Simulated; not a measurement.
# The cost of calculations on C5H4O

C5H4O (SMILES C=CC#CC=O) has 10 atoms, and is taken here as neutral and with spin multiplicity 1. A run at the r²SCAN-D4/def2-SVP level (104 basis functions) needed 1.3 s, on 2 threads of an Arm Neoverse V2. Every run below took under ten seconds.

Neighbour distances: C–O 1.20 Å, C–C 1.21 to 1.42 Å, C–H 1.08 to 1.11 Å. Single points, computed with an electronic-structure code. Hardware for each run: 2 threads of an Arm Neoverse V2.
- r²SCAN-D4 (def2-SVP, 104 functions; no search from other starts): 1.3 s; energy −267.69794 hartree
- HF (STO-3G, 34 functions): 0.12 s; energy −263.02842 hartree

No cost ratio is given, since the runs differ in settings.

The r²SCAN-D4/def2-SVP run was launched with `dft run input.yaml --threads 2 --pin off --max-ram 4350MiB --events-out events.jsonl --progress --plain --runs-dir runs`.

Each time is the wall time of a single run on a shared host, where other jobs can slow it. The program was a development build of December 2026, and later builds may differ in speed. Unless noted, its times include a search for a lower state from other starts. Results belong to these settings; their convergence is not shown here.
